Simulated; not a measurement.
# CBClIn: results and run times by method

CBClIn (SMILES [Cl][In]1[B]=[C]1) has 4 atoms, and is taken here as neutral and with spin multiplicity 2. A run at the CCSD(T)/def2-SVP level (72 basis functions) needed 14 s, on 1 thread of an AMD EPYC 7R43 (Zen 3). Every run below took under a minute.

Neighbour distances: In–Cl 2.31 Å, In–C 2.02 Å, In–B 2.42 Å, B–C 1.41 Å. Single points, run with an electronic-structure code. Settings: unrestricted; core potential. Each one ran with 1 thread of an AMD EPYC 7R43 (Zen 3).
- PBE0 (def2-TZVPD, 176 functions; also forces): 20 s; energy −712.96486 hartree, dipole 1.59 D
- MP2 (def2-TZVPP, 154 functions; 11 frozen orbitals): 36 s; energy −711.85945 hartree, correlation energy −0.68144 hartree
- CCSD(T) (def2-SVP, 72 functions; 11 frozen orbitals): 14 s; energy −711.38096 hartree, correlation energy −0.44408 hartree

No ratio to PBE0/def2-TZVPD is drawn for MP2/def2-TZVPP or CCSD(T)/def2-SVP, since the runs differ in settings.

The CCSD(T)/def2-SVP run was launched with `dft run input.yaml --threads 1 --pin off --max-ram 2610MiB --events-out events.jsonl --progress --plain --runs-dir runs`.

Times are wall-clock times, each measured once on a host shared with other jobs, which makes it rough. The program was a development build of December 2026, and later builds may differ in speed. Unless noted, its times include a search for a lower state from other starts. Results belong to these settings; their convergence is not shown here.
